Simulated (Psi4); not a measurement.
# MnO3Cl at 7 levels of theory: results, times and hardware

MnO3Cl has 5 atoms, and is taken here with a charge of +1 and with spin multiplicity 2. A run at the B3LYP/6-31G* level (94 basis functions) took 2.3 min in Psi4, on 1 thread of an AMD EPYC 7R43 (Zen 3).

Neighbour distances: Mn–Cl 2.10 Å, Mn–O 1.54 Å. Single points, computed with Psi4 1.11. Settings: unrestricted.

| Method | Basis | Energy (hartree) | Wall time | Hardware | Notes |
| --- | --- | --- | --- | --- | --- |
| PBE | 6-31G* (94 functions) | −1835.72429 | 53 s | 1 thread, Intel Xeon Platinum 8488C (Sapphire Rapids) |  |
| revPBE | 6-31G* (94 functions) | −1836.11212 | 63 s | 1 thread, Intel Xeon Platinum 8488C (Sapphire Rapids) | also forces |
| M06-L | 6-31G* (94 functions) | −1836.24088 | 90 s | 1 thread, Intel Xeon Platinum 8488C (Sapphire Rapids) | also forces |
| TPSS | 6-31G* (94 functions) | −1836.44258 | 2.2 min | 1 thread, Intel Xeon Platinum 8488C (Sapphire Rapids) | also forces |
| HF | STO-3G (42 functions) | −1813.30377 | 5.4 s | 1 thread, AMD EPYC 7R43 (Zen 3) |  |
| B3LYP | 6-31G* (94 functions) | −1836.27882 | 2.3 min | 1 thread, AMD EPYC 7R43 (Zen 3) | also forces |
| PBE0 | 6-31G* (94 functions) | −1835.61196 | 52 s | 1 thread, Intel Xeon Platinum 8488C (Sapphire Rapids) |  |

With matching settings and hardware, TPSS/6-31G* took about 2.1 times as long as revPBE/6-31G*. No ratio to revPBE/6-31G* is drawn for B3LYP/6-31G* or PBE0/6-31G*, since the runs differ in hardware or settings. ⟨S²⟩ of the unrestricted determinant reaches 3.01, against 0.75 for a pure spin state.

The B3LYP/6-31G* run was launched with `python job.py`.

Each time is the wall time of a single run on a shared host, where other jobs can slow it. Results belong to these settings; their convergence is not shown here.
